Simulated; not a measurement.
# What r²SCAN and PBE0 cost for SiNH2SeF

SiNH2SeF (SMILES N[Si](F)=[Se]) has 6 atoms, and is taken here as neutral and with spin multiplicity 3, which need not be its ground state. A run at the PBE0/def2-TZVPD level (195 basis functions) needed 20 s, on 2 threads of an Intel Xeon 6975P-C (Granite Rapids). Every run below took under a minute.

Neighbour distances: Si–Se 2.07 Å, Si–F 1.62 Å, Si–N 1.69 Å, N–H 1.01 to 1.02 Å. Single point, computed with an electronic-structure code. Settings: def2-TZVPD (195 functions); unrestricted. PBE0 took 20 s on 2 threads of an Intel Xeon 6975P-C (Granite Rapids). Result: energy −2846.33798 hartree.

Another geometry was used too. Neighbour distances: Si–Se 2.09 Å, Si–F 1.60 Å, Si–N 1.69 Å, N–H 1.00 to 1.01 Å. Single point, computed with an electronic-structure code. Settings: def2-SVP (88 functions); unrestricted; no search from other starts. r²SCAN-D4 took 2.1 s on 2 threads of an Intel Xeon 6975P-C (Granite Rapids). Result: energy −2846.19005 hartree.

The PBE0/def2-TZVPD run was launched with `dft run input.yaml --threads 2 --pin off --max-ram 4350MiB --events-out events.jsonl --progress --plain --runs-dir runs`.

Times are wall-clock times, each measured once on a shared host, where other jobs can slow it. The program was a development build of December 2026, and later builds may differ in speed. Unless noted, its times include a search for a lower state from other starts. The results hold for the settings shown, and need not be converged.
